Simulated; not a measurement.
# CH3NaSSi at 6 levels of theory: results, times and hardware

CH3NaSSi has 7 atoms, and is taken here as neutral and with spin multiplicity 1. A run at the CCSD(T)/def2-TZVPP level (189 basis functions) needed 18 s, on 2 threads of an AMD EPYC 9R45 (Zen 5).

Neighbour distances include: Na–Si 2.93 Å, C–S 1.67 Å, Si–C 1.78 Å, Na–C 2.24 Å. Single points, computed with an electronic-structure code. Settings: def2-TZVPP (189 functions). Hardware for each run: 2 threads of an AMD EPYC 9R45 (Zen 5).
- PBE-D4: 1.0 s; energy −889.32381 hartree
- r²SCAN-D4: 1.8 s; energy −889.69500 hartree
- B3LYP-D4: 1.2 s; energy −889.86339 hartree
- PBE0-D4: 1.2 s; energy −889.39286 hartree, HOMO–LUMO gap 3.26 eV
- ωB97M-V: 3.9 s; energy −889.71796 hartree
- CCSD(T) (12 frozen orbitals): 18 s; energy −888.53680 hartree, correlation energy −0.71982 hartree

With matching settings and hardware, r²SCAN-D4 took about 1.8 times as long as PBE-D4, ωB97M-V about 3.9 times and CCSD(T) about 18 times.

The CCSD(T) run was launched with `dft run in.yaml --threads 2 --pin off --events-out ev --progress --plain --max-ram 4352MiB`.

Times are wall-clock times, each measured once on a host shared with other jobs, which makes it rough. The program was a development build of December 2026, and later builds may differ in speed. Unless noted, its times include a search for a lower state from other starts. Results belong to these settings; their convergence is not shown here.
